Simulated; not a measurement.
# Timings for Li3H: PBE, CCSD(T) and more

Li3H has 4 atoms, and is taken here as neutral and with spin multiplicity 1. A run at the CCSD(T)/def2-TZVPPD level (83 basis functions) finished in 0.85 s, on 4 threads of an Arm Neoverse V1, building on an earlier run. Every run below took under ten seconds.

Neighbour distances: Li–Li 2.67 to 3.09 Å, Li–H 1.75 Å. Single points, run with an electronic-structure code. Hardware for each run: 4 threads of an Arm Neoverse V1.
- PBE-D4 (def2-TZVPD, 60 functions; no search from other starts; started from an earlier run): 0.25 s; energy −23.05735 hartree, HOMO–LUMO gap 1.26 eV
- r²SCAN-D4 (def2-TZVPD, 60 functions; no search from other starts; started from an earlier run): 0.75 s; energy −23.10883 hartree, HOMO–LUMO gap 1.50 eV
- PBE0-D4 (def2-TZVPD, 60 functions): 0.30 s; energy −23.07176 hartree, HOMO–LUMO gap 2.32 eV
- CCSD(T) (def2-TZVPPD, 83 functions; no frozen orbitals; no search from other starts; started from an earlier run): 0.85 s; energy −23.08377 hartree, correlation energy −0.17839 hartree

No ratio to PBE-D4/def2-TZVPD is drawn for r²SCAN-D4/def2-TZVPD, PBE0-D4/def2-TZVPD or CCSD(T)/def2-TZVPPD, because of different settings or a start from an earlier run.

The CCSD(T)/def2-TZVPPD run was launched with `dft run in.yaml --threads 4 --pin off --events-out ev --progress --plain --max-ram 3916MiB`.

Times are wall-clock times, each measured once on a host shared with other jobs, which makes it rough. The program was a development build of December 2026, and later builds may differ in speed. Unless noted, its times include a search for a lower state from other starts. The results hold for the settings shown, and need not be converged.
